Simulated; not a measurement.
# Timings for CH5B2N: HF and r²SCAN

CH5B2N (SMILES B=NCB) has 9 atoms, and is taken here as neutral and with spin multiplicity 1. A run at the r²SCAN-D4/def2-SVP level (81 basis functions) took 1.9 s, on 2 threads of an Intel Xeon at 2.5 GHz (Skylake/Cascade Lake). Every run below took under ten seconds.

Neighbour distances include: C–N 1.41 Å, B–N 1.24 Å, B–C 1.57 Å, C–H 1.10 Å. Single points, run with an electronic-structure code. Hardware for each run: 2 threads of an Intel Xeon at 2.5 GHz (Skylake/Cascade Lake).

| Method | Basis | Energy (hartree) | HOMO–LUMO gap (eV) | Wall time | Notes |
| --- | --- | --- | --- | --- | --- |
| r²SCAN-D4 | def2-SVP (81 functions) | −145.32699 | 4.27 | 1.9 s | no search from other starts |
| HF | STO-3G (25 functions) | −142.78001 | – | 0.31 s |  |

No cost ratio is given, since the runs differ in settings.

The r²SCAN-D4/def2-SVP run was launched with `dft run input.yaml --threads 2 --pin off --max-ram 4350MiB --events-out events.jsonl --progress --plain --runs-dir runs`.

Each time is the wall time of a single run on a host shared with other jobs, which makes it rough. The times of the program are those of a development build of December 2026. Unless noted, its times include a search for a lower state from other starts. The results hold for the settings shown, and need not be converged.
